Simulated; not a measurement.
# How long does HSE06 take for RuSbAs?

The system is a crystal of composition RuSbAs. A run at the HSE06 level (6 atoms, 4×6×2 k mesh) needed 2.4 min, on 4 threads of an Arm Neoverse V2. Every run below took under five minutes.

Cell: 6 atoms, space group P2/m, edges of 5.734, 3.120 and 6.490 Å, angles of 90°, 92.7° and 90°, 19.33 Å³ per atom. Single points with forces, stress and bands on a path, computed with an electronic-structure code. Settings: no spin polarisation. Hardware for each run: 4 threads of an Arm Neoverse V2.

| Method | Basis | k mesh | Gap (eV) | Pressure (GPa) | Largest force (eV/Å) | Wall time | Notes |
| --- | --- | --- | --- | --- | --- | --- | --- |
| PBE | PAW, 420 eV | 4×8×4 | none | 2.4 | 0.160 | 9.3 s |  |
| r²SCAN | PAW, 500 eV | 4×8×4 | none | 0.0 | 0.002 | 15 s |  |
| HSE06 | PAW, 420 eV | 4×6×2 | 0.45 | −3.1 | 0.074 | 2.4 min |  |
| PBE0 | PAW, 420 eV | 4×6×2 | 1.11 | −3.2 | 0.083 | 2.4 min | also fields on a grid |

No ratio to PBE is drawn for r²SCAN, HSE06 or PBE0, since the runs differ in settings.

Starting cell: 6 atoms, space group P2/m, edges of 5.784, 3.131 and 6.521 Å, angles of 90°, 92.9° and 90°, 19.66 Å³ per atom. Relaxations of cell and atoms, computed with an electronic-structure code. Settings: a 4×8×4 k mesh; no spin polarisation. Each run used 4 threads of an Arm Neoverse V2.

| Method | Basis | Relaxed volume (Å³/atom) | Gap (eV) | Wall time |
| --- | --- | --- | --- | --- |
| LDA | PAW, 420 eV | 18.56 | none | 35 s |
| r²SCAN | PAW, 500 eV | 19.33 | 0.01 | 80 s |

No ratio is drawn from the two times, since the runs differ in settings.

The HSE06 run was launched with `dft run input.yaml --threads 4 --pin off --max-ram 5529MiB --backend cpu --events-out ev --progress --plain --runs-dir out`.

Times are wall-clock times, each measured once on a shared host, where other jobs can slow it. The times of the program are those of a development build of December 2026. Gaps are read on the k mesh, which can miss the band edges. Results belong to these settings; their convergence is not shown here.
